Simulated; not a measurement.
# The cost of calculations on C2H6N2

C2H6N2 (SMILES C1NCN1) has 10 atoms, and is taken here as neutral and with spin multiplicity 3, which need not be its ground state. A run at the HSE06/aug-pcseg-2 level (322 basis functions) took 68 s, on 2 threads of an Arm Neoverse V2.

Neighbour distances: C–N 1.47 Å, N–H 1.01 Å, C–H 1.09 to 1.10 Å. Single point with forces, computed with an electronic-structure code. Settings: aug-pcseg-2 (322 functions); unrestricted. HSE06 took 68 s on 2 threads of an Arm Neoverse V2. Result: energy −188.92219 hartree, dipole 4.38 D.

Another geometry was used too. Neighbour distances: C–N 1.05 to 1.66 Å, N–H 1.05 to 1.22 Å, C–H 0.85 to 1.30 Å. The geometry need not be a minimum. Single point with forces, run with an electronic-structure code. Settings: def2-SVP (86 functions); restricted open-shell. HF took 2.1 s on 2 threads of an Arm Neoverse V2. Result: energy −187.37752 hartree, dipole 2.63 D.

The HSE06/aug-pcseg-2 run was launched with `dft run in.yaml --threads 2 --pin off --events-out ev --progress --plain --max-ram 4352MiB`.

Each time is the wall time of a single run on a host shared with other jobs, which makes it rough. The times of the program are those of a development build of December 2026. Unless noted, its times include a search for a lower state from other starts. Results belong to these settings; their convergence is not shown here.
